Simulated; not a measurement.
# How long does CCSD(T) take for Mg2Si?

Mg2Si has 3 atoms, and is taken here with a charge of −1 and with spin multiplicity 2. A run at the CCSD(T)/def2-TZVPD level (113 basis functions) took 12 s, on 4 threads of an Arm Neoverse V1, building on an earlier run. Every run below took under a minute.

Neighbour distances: Mg–Si 2.52 Å, Mg–Mg 3.52 Å. Single points, run with an electronic-structure code. Settings: unrestricted. Each run used 4 threads of an Arm Neoverse V1.

| Method | Basis | Energy (hartree) | Correlation energy (hartree) | Wall time | Notes |
| --- | --- | --- | --- | --- | --- |
| PBE-D4 | def2-TZVPD (113 functions) | −689.24385 | – | 4.7 s | no search from other starts; started from an earlier run |
| r²SCAN-D4 | def2-TZVPD (113 functions) | −689.54630 | – | 7.5 s | no search from other starts; started from an earlier run |
| PBE0-D4 | def2-TZVPD (113 functions) | −689.29953 | – | 21 s |  |
| B2GP-PLYP | 6-31G* (54 functions) | −689.08714 | – | 8.5 s | 7 frozen orbitals |
| CCSD(T) | def2-TZVPD (113 functions) | −688.64882 | −0.52834 | 12 s | 7 frozen orbitals; no search from other starts; started from an earlier run |

No ratio to PBE-D4/def2-TZVPD is drawn for the higher levels, because of different settings or a start from an earlier run. The highest filled level lies above zero in at least one run, where the extra charge is then held only by the finite basis. ⟨S²⟩ of the unrestricted determinant reaches 1.87, against 0.75 for a pure spin state.

The CCSD(T)/def2-TZVPD run was launched with `dft run in.yaml --threads 4 --pin off --events-out ev --progress --plain --max-ram 3916MiB`.

Times are wall-clock times, each measured once on a host shared with other jobs, which makes it rough. The times of the program are those of a development build of December 2026. Unless noted, its times include a search for a lower state from other starts. Results belong to these settings; their convergence is not shown here.
